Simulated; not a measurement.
# The cost of calculations on Ga4As5H16

Ga4As5H16 has 25 atoms, and is taken here with a charge of +1 and with spin multiplicity 1. A run at the B3LYP-D4/6-31G level (275 basis functions) finished in 30 s, on 4 threads of an Arm Neoverse V1.

Neighbour distances: Ga–As 2.47 to 2.53 Å, As–H 1.51 Å, Ga–H 1.55 Å. Single points, run with an electronic-structure code. Settings: no search from other starts. Hardware for each run: 4 threads of an Arm Neoverse V1.

| Method | Basis | Energy (hartree) | HOMO–LUMO gap (eV) | Wall time | Notes |
| --- | --- | --- | --- | --- | --- |
| PBE-D4 | def2-SVP (368 functions) | −18883.11151 | 4.79 | 22 s | started from an earlier run; also forces |
| r²SCAN-D4 | def2-SVP (368 functions) | −18885.93165 | 5.24 | 37 s | started from an earlier run |
| HF | 6-31G (275 functions) | −18870.07258 | 12.05 | 25 s |  |
| B3LYP-D4 | 6-31G (275 functions) | −18885.58980 | 6.39 | 30 s |  |

On like hardware and at like settings, B3LYP-D4/6-31G took about 1.2 times as long as HF/6-31G.

The B3LYP-D4/6-31G run was launched with `dft run in.yaml --threads 4 --pin off --events-out ev --progress --plain --max-ram 6963MiB`.

Each time is the wall time of a single run on a shared host, where other jobs can slow it. The program was a development build of December 2026, and later builds may differ in speed. The results hold for the settings shown, and need not be converged.
